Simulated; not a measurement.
# SnSi2H3O at 2 levels of theory: results, times and hardware

SnSi2H3O (SMILES O.[Si][Si][SnH]) has 7 atoms, and is taken here as neutral and with spin multiplicity 2. A run at the r²SCAN-D4/def2-SVP level (91 basis functions) needed 3.9 s, on 2 threads of an Intel Xeon Platinum 8259CL (Cascade Lake).

Neighbour distances: Sn–Si 2.48 Å, Si–Si 2.19 Å, Sn–H 1.93 Å, O–H 0.96 to 0.97 Å. No bond of normal length joins H2O and SnSi2H, which come within 1.84 Å. Single points, computed with an electronic-structure code. Settings: unrestricted. Each run used 2 threads of an Intel Xeon Platinum 8259CL (Cascade Lake).
- r²SCAN-D4 (def2-SVP, 91 functions; no search from other starts; core potential): 3.9 s; energy −869.94633 hartree
- HF (STO-3G, 53 functions): 15 s; energy −6609.84659 hartree

No ratio is drawn from the two times, since the runs differ in settings. ⟨S²⟩ of the unrestricted determinant reaches 1.91, against 0.75 for a pure spin state.

The r²SCAN-D4/def2-SVP run was launched with `dft run input.yaml --threads 2 --pin off --max-ram 4350MiB --events-out events.jsonl --progress --plain --runs-dir runs`.

Times are wall-clock times, each measured once on a host shared with other jobs, which makes it rough. The times of the program are those of a development build of December 2026. Unless noted, its times include a search for a lower state from other starts. Results belong to these settings; their convergence is not shown here.
